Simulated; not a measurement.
# KF at 2 levels of theory: results, times and hardware

The system is a periodic cell of composition KF. A relaxation of cell and atoms at the r²SCAN+rVV10 level (8 atoms, 4×4×4 k mesh) needed 22 s, on 2 threads of an AMD EPYC 7R13 (Zen 3). Every run below took under a minute.

Starting cell: 8 atoms, edges of 5.308 Å, angles of 90°, 18.69 Å³ per atom. Relaxation of cell and atoms, run with an electronic-structure code. Settings: plane waves to 500 eV with PAW; a 4×4×4 k mesh; no spin polarisation. r²SCAN+rVV10 took 22 s on 2 threads of an AMD EPYC 7R13 (Zen 3). Result: relaxed volume 18.40 Å³/atom, gap 6.92 eV.

Starting cell: 8 atoms, space group P2_13, edges of 5.309 Å, angles of 90°, 18.70 Å³ per atom. Relaxation of cell and atoms, run with an electronic-structure code. Further output: fields on a grid. Settings: plane waves to 420 eV with PAW; a 4×4×4 k mesh; no spin polarisation. PBEsol took 16 s on 2 threads of an AMD EPYC 7R13 (Zen 3). Result: relaxed volume 18.69 Å³/atom, gap 6.15 eV.

The r²SCAN+rVV10 run was launched with `dft run input.yaml --threads 2 --pin off --max-ram 29491MiB --backend cpu --events-out ev --progress --plain --runs-dir out`.

Times are wall-clock times, each measured once on a host shared with other jobs, which makes it rough. The program was a development build of December 2026, and later builds may differ in speed. Gaps are read on the k mesh, which can miss the band edges. Results belong to these settings; their convergence is not shown here.
